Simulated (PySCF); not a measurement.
# What ωB97X-D and PBE0 cost for SeCl6

SeCl6 has 7 atoms, and is taken here with a charge of −2 and with spin multiplicity 1. An NMR calculation at the PBE0/pcSseg-1 level (185 basis functions) finished in 39 s in PySCF, on 1 thread of an Arm Neoverse V1.

Neighbour distances: Se–Cl 2.44 to 2.45 Å. NMR calculations, computed with PySCF 2.14.0 (with in-house routines). Settings: pcSseg-1 (185 functions); density fitting. Each run used 1 thread of an Arm Neoverse V1.
- PBE0 (also field gradients, a triplet excitation and fields on a grid): 39 s; HOMO–LUMO gap 4.72 eV
- ωB97X-D: 37 s; HOMO–LUMO gap 7.81 eV

No ratio is drawn from the two times, since the runs differ in settings.

Each time is the wall time of a single run on a host shared with other jobs, which makes it rough. Results belong to these settings; their convergence is not shown here.
